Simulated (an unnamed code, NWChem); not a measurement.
# HfNH2ClF2: results and run times by method

HfNH2ClF2 (SMILES [NH2][Hf]([F])([F])[Cl]) has 7 atoms, and is taken here as neutral and with spin multiplicity 1. A run at the CCSD(T)/def2-TZVPP level (219 basis functions) finished in 2.4 min in the unnamed code, on 4 threads of an Arm Neoverse V2.

Neighbour distances: Hf–Cl 2.36 Å, Hf–F 1.90 Å, Hf–N 2.01 Å, N–H 1.01 Å. Single points, computed with the unnamed code. Settings: core potential. Hardware for each run: 4 threads of an Arm Neoverse V2.

| Method | Basis | Energy (hartree) | Correlation energy (hartree) | HOMO–LUMO gap (eV) | Dipole (D) | Wall time | Notes |
| --- | --- | --- | --- | --- | --- | --- | --- |
| LDA | def2-TZVPP (219 functions) | −760.98296 | – | 5.04 | – | 1.1 s |  |
| BLYP-D4 | def2-TZVPP (219 functions) | −764.26441 | – | 5.09 | – | 1.6 s |  |
| B97M-V | def2-TZVPP (219 functions) | −764.11158 | – | 5.75 | – | 8.0 s |  |
| r²SCAN-D4 | def2-TZVPP (219 functions) | −764.19039 | – | 5.68 | 2.68 | 4.1 s | also forces |
| HSE06-D4 | def2-TZVPP (219 functions) | −763.86718 | – | 6.69 | – | 2.5 s |  |
| LC-ωPBE | def2-TZVPP (219 functions) | −764.05753 | – | 12.43 | – | 2.3 s |  |
| PBE0-D4 | def2-TZVPP (219 functions) | −763.88709 | – | 7.48 | – | 2.3 s |  |
| PBE-QIDH | def2-TZVPP (219 functions) | −763.69103 | – | – | – | 4.2 s | 8 frozen orbitals |
| MP2 | def2-QZVPP (382 functions) | −763.29834 | −1.35611 | – | – | 9.5 s | 8 frozen orbitals |
| RPA@PBE | def2-TZVPP (219 functions) | −763.68939 | −1.85339 | – | – | 4.5 s | 8 frozen orbitals |
| CCSD(T) | def2-TZVPP (219 functions) | −763.19938 | −1.28265 | – | – | 2.4 min | 8 frozen orbitals |

On like hardware and at like settings, PBE-QIDH/def2-TZVPP took about 4.0 times as long as LDA/def2-TZVPP, RPA@PBE/def2-TZVPP about 4.3 times and CCSD(T)/def2-TZVPP about 140 times. No ratio to LDA/def2-TZVPP is drawn for r²SCAN-D4/def2-TZVPP or MP2/def2-QZVPP, since the runs differ in settings.

Neighbour distances: Hf–Cl 2.36 Å, Hf–F 1.90 Å, Hf–N 2.01 Å, N–H 1.01 Å. Single points with forces, run with NWChem 7.3.0. Settings: core potential. Hardware for each run: 1 thread of an Intel Xeon Platinum 8559C (Emerald Rapids).

| Method | Basis | Energy (hartree) | HOMO–LUMO gap (eV) | Dipole (D) |
| --- | --- | --- | --- | --- |
| PBE | def2-TZVP (182 functions) | −763.87569 | 5.09 | 2.69 |
| r²SCAN | def2-TZVP (182 functions) | −764.18224 | 5.65 | 2.73 |
| HF | def2-SVP (102 functions) | −761.41768 | 13.50 | 2.88 |
| PBE0 | def2-SVP (102 functions) | −763.39504 | 7.37 | 2.93 |

The CCSD(T)/def2-TZVPP run was launched with `dft run in.yaml --threads 4 --pin off --events-out ev --progress --plain --max-ram 10444MiB`.

Each time is the wall time of a single run on a host shared with other jobs, which makes it rough. The unnamed code was a development build of December 2026, and later builds may differ in speed. Unless noted, its times include a search for a lower state from other starts. The results hold for the settings shown, and need not be converged.
